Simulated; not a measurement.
# How long does CCSD(T) take for CH6GeSiTe?

CH6GeSiTe (SMILES [CH2]1[GeH2][SiH2][Te]1) has 10 atoms, and is taken here as neutral and with spin multiplicity 1. A run at the CCSD(T)/def2-TZVPP level (255 basis functions) took 5.2 min, on 4 threads of an Arm Neoverse V1. Every run below took under ten minutes.

Neighbour distances include: Si–Te 2.51 Å, C–Te 2.17 Å, Ge–Si 2.38 Å, Ge–C 1.98 Å. Single points, run with an electronic-structure code. Settings: core potential. Each one ran with 4 threads of an Arm Neoverse V1.

| Method | Basis | Energy (hartree) | Correlation energy (hartree) | HOMO–LUMO gap (eV) | Dipole (D) | Wall time | Notes |
| --- | --- | --- | --- | --- | --- | --- | --- |
| BLYP-D4 | def2-TZVPP (255 functions) | −2676.25769 | – | 3.13 | – | 2.9 s |  |
| revPBE-D4 | def2-TZVPP (255 functions) | −2676.11005 | – | 3.22 | – | 2.9 s |  |
| B97M-V | def2-TZVPP (255 functions) | −2675.80073 | – | 3.59 | – | 15 s |  |
| r²SCAN-D4 | def2-TZVPP (255 functions) | −2676.31736 | – | 3.59 | 1.02 | 7.5 s | also forces |
| HSE06-D4 | def2-TZVPP (255 functions) | −2675.84764 | – | 4.20 | – | 5.5 s |  |
| PBE0-D4 | def2-TZVPP (255 functions) | −2675.85867 | – | 4.96 | – | 4.9 s |  |
| ωB97X-V | def2-TZVPP (255 functions) | −2676.00840 | – | 9.06 | – | 12 s |  |
| B2PLYP | def2-TZVPP (255 functions) | −2675.56074 | – | – | – | 8.5 s | 19 frozen orbitals |
| MP2 | def2-QZVPP (478 functions) | −2674.21112 | −1.46413 | – | – | 30 s | 19 frozen orbitals |
| RPA@PBE | def2-TZVPP (255 functions) | −2674.15424 | −1.52936 | – | – | 7.5 s | 19 frozen orbitals |
| CCSD(T) | def2-TZVPP (255 functions) | −2673.75718 | −1.06432 | – | – | 5.2 min | 19 frozen orbitals |

At the same numerical settings on the same kind of machine, B2PLYP/def2-TZVPP took about 2.9 times as long as BLYP-D4/def2-TZVPP, RPA@PBE/def2-TZVPP about 2.6 times and CCSD(T)/def2-TZVPP about 110 times. No ratio to BLYP-D4/def2-TZVPP is drawn for r²SCAN-D4/def2-TZVPP or MP2/def2-QZVPP, since the runs differ in settings.

The CCSD(T)/def2-TZVPP run was launched with `dft run in.yaml --threads 4 --pin off --events-out ev --progress --plain --max-ram 10444MiB`.

Each time is the wall time of a single run on a shared host, where other jobs can slow it. The times of the program are those of a development build of December 2026. Unless noted, its times include a search for a lower state from other starts. The results hold for the settings shown, and need not be converged.
